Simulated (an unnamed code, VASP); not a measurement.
What r²SCAN cost for PbGeBr6

The system is a crystal of composition PbGeBr6. A relaxation of cell and atoms at the r²SCAN+rVV10 level (8 atoms, 6×6×2 k mesh) needed 57 min in VASP, with 1 MPI rank on an Intel Xeon (Emerald Rapids).

Starting cell: 8 atoms, space group P4/mmm, edges of 4.352, 4.352 and 10.735 Å, angles of 90°, 25.42 Å³ per atom. Relaxation of cell and atoms, run with VASP 6.6.1. Settings: plane waves to 550 eV with PAW (Br, Ge_d, Pb_d); a 6×6×2 k mesh; no spin polarisation. r²SCAN+rVV10 took 57 min with 1 MPI rank on an Intel Xeon (Emerald Rapids). Result: relaxed volume 26.41 Å³/atom, no gap.

The time of r²SCAN+rVV10 includes a first relaxation with PBE, which took 11 min.

Starting cell: 8 atoms, space group P1, edges of 4.402, 4.284 and 10.720 Å, angles of 90.6°, 90.4° and 90.9°, 25.27 Å³ per atom. Relaxation of cell and atoms, computed with the unnamed code. Settings: plane waves to 420 eV with PAW; a 4×4×2 k mesh; no spin polarisation; PBEsol. Result: relaxed volume 31.18 Å³/atom, no gap.

Each step of the r²SCAN+rVV10 run was launched with:
    mpirun -np 1 vasp_std > vasp.out

Each time is the wall time of a single run on a host shared with other jobs, which makes it rough. The results hold for the settings shown, and need not be converged.
